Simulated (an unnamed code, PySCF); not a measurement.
The cost of calculations on C3H9AlF3N

C3H9AlF3N (SMILES C[CH2][AlH-]([NH3+])[C](F)(F)F) has 17 atoms, and is taken here as neutral and with spin multiplicity 1. A run at the CCSD(T)/def2-SVP level (161 basis functions) took 74 s in the unnamed code, on 4 threads of an Arm Neoverse V1.

Neighbour distances include: Al–N 2.05 Å, Al–C 1.97 to 2.04 Å, C–F 1.35 to 1.39 Å, C–C 1.54 Å. Single points, run with the unnamed code. Each run used 4 threads of an Arm Neoverse V1.

Method   Basis                       Energy (hartree)  Correlation energy (hartree)  Wall time  Notes
MP2      def2-TZVPP (385 functions)  −715.35431        −1.57614                      14 s       12 frozen orbitals
CCSD(T)  def2-SVP (161 functions)    −714.44541        −1.32181                      74 s       12 frozen orbitals

No cost ratio is given, since the runs differ in settings.

Another geometry was used too. Neighbour distances include: Al–N 2.05 Å, Al–C 1.99 to 2.07 Å, C–F 1.34 to 1.41 Å, C–C 1.54 Å. NMR calculation with field gradients, run with PySCF 2.14.0 (with in-house routines). Settings: pcSseg-1 (188 functions); density fitting; PBE0. Result: mean C shielding 131.4 ppm, mean H shielding 29.98 ppm, HOMO–LUMO gap 6.86 eV.

Another geometry was used too. Neighbour distances include: Al–N 2.05 Å, Al–C 2.00 to 2.08 Å, C–F 1.34 to 1.41 Å, C–C 1.54 Å. Single point, computed with the unnamed code. Settings: def2-SVP (161 functions); no search from other starts. r²SCAN-D4 took 2.5 s on 4 threads of an Arm Neoverse V1. Result: energy −715.78530 hartree.

The CCSD(T)/def2-SVP run was launched with:
    dft run input.yaml --threads 4 --pin off --max-ram 7830MiB --events-out events.jsonl --progress --plain --runs-dir runs

Times are wall-clock times, each measured once on a host shared with other jobs, which makes it rough. The unnamed code was a development build of December 2026, and later builds may differ in speed. Unless noted, its times include a search for a lower state from other starts. The results hold for the settings shown, and need not be converged.
